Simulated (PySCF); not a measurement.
Timings for C2H7O2PSi: PBE, B3LYP and more

C2H7O2PSi (SMILES CC(=O)O[SiH2]P) has 13 atoms, and is taken here as neutral and with spin multiplicity 1. An NMR calculation at the B3LYP/pcSseg-1 level (151 basis functions) finished in 12 s in PySCF, on 1 thread of an Arm Neoverse V2. Every run below took under a minute.

Neighbour distances include: Si–P 2.25 Å, Si–O 1.72 Å, C–O 1.21 to 1.34 Å, C–C 1.50 Å. NMR calculations, run with PySCF 2.14.0 (with in-house routines). Settings: pcSseg-1 (151 functions); density fitting. Hardware for each run: 1 thread of an Arm Neoverse V2.

Method   Mean C shielding (ppm)  Mean H shielding (ppm)  HOMO–LUMO gap (eV)  Wall time
BLYP     76.7                    28.48                   5.33                17 s
PBE      82.4                    28.24                   5.34                16 s
B3LYP    78.8                    28.53                   7.20                12 s
PBE0     84.6                    28.36                   7.70                14 s
ωB97X-D  83.7                    28.51                   11.39               18 s

On like hardware and at like settings, B3LYP took about 0.73 times as long as PBE. A ratio under one can come from fewer iterations or a quieter host. No ratio to PBE is drawn for PBE0 or ωB97X-D, because of possibly different loads on the hosts.

Each time is the wall time of a single run on a shared host, where other jobs can slow it. The results hold for the settings shown, and need not be converged.
